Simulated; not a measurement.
# What PBE and CCSD(T) cost for C5H11B9MoO3

C5H11B9MoO3 has 29 atoms, and is taken here with a charge of −2 and with spin multiplicity 1. A run at the CCSD(T)/def2-SVP level (324 basis functions) needed 28 s, on one NVIDIA H100 GPU and 2 threads of an AMD EPYC 7R13 (Zen 3), building on an earlier run. Every run below took under a minute.

Neighbour distances include: Mo–C 1.92 to 2.48 Å, Mo–B 2.43 to 2.45 Å, C–O 1.18 to 1.19 Å, B–C 1.67 to 1.71 Å. Single points, run with an electronic-structure code. Settings: no search from other starts. Each run used one NVIDIA H100 GPU and 2 threads of an AMD EPYC 7R13 (Zen 3).

| Method | Basis | Energy (hartree) | Correlation energy (hartree) | HOMO–LUMO gap (eV) | Wall time | Notes |
| --- | --- | --- | --- | --- | --- | --- |
| PBE-D4 | def2-SVP (324 functions) | −713.80460 | – | 3.11 | 2.9 s | core potential; started from an earlier run |
| r²SCAN-D4 | def2-TZVP (633 functions) | −714.98193 | – | 3.40 | 4.6 s | density fitting; core potential; started from an earlier run |
| HF | STO-3G (123 functions) | −4570.16837 | – | 10.55 | 1.7 s |  |
| PBE0-D4 | def2-SVP (324 functions) | −713.81263 | – | 4.84 | 3.0 s | core potential; started from an earlier run |
| MP2 | def2-TZVP (633 functions) | −713.47448 | −3.12984 | – | 6.0 s | 17 frozen orbitals; core potential; started from an earlier run |
| CCSD(T) | def2-SVP (324 functions) | −712.32890 | −2.72133 | – | 28 s | 17 frozen orbitals; core potential; started from an earlier run |

No ratio to PBE-D4/def2-SVP is drawn for the higher levels, because of different settings or a start from an earlier run. The highest filled level lies above zero in at least one run, where the extra charge is then held only by the finite basis.

The CCSD(T)/def2-SVP run was launched with `dft run in.yaml --threads 2 --pin off --events-out ev --progress --plain --max-ram 22528MiB --backend cuda --devices 0, --max-vram 18GiB`.

Times are wall-clock times, each measured once on a host shared with other jobs, which makes it rough. Other jobs may have used the GPU too. The program was a development build of December 2026, and later builds may differ in speed. Results belong to these settings; their convergence is not shown here.
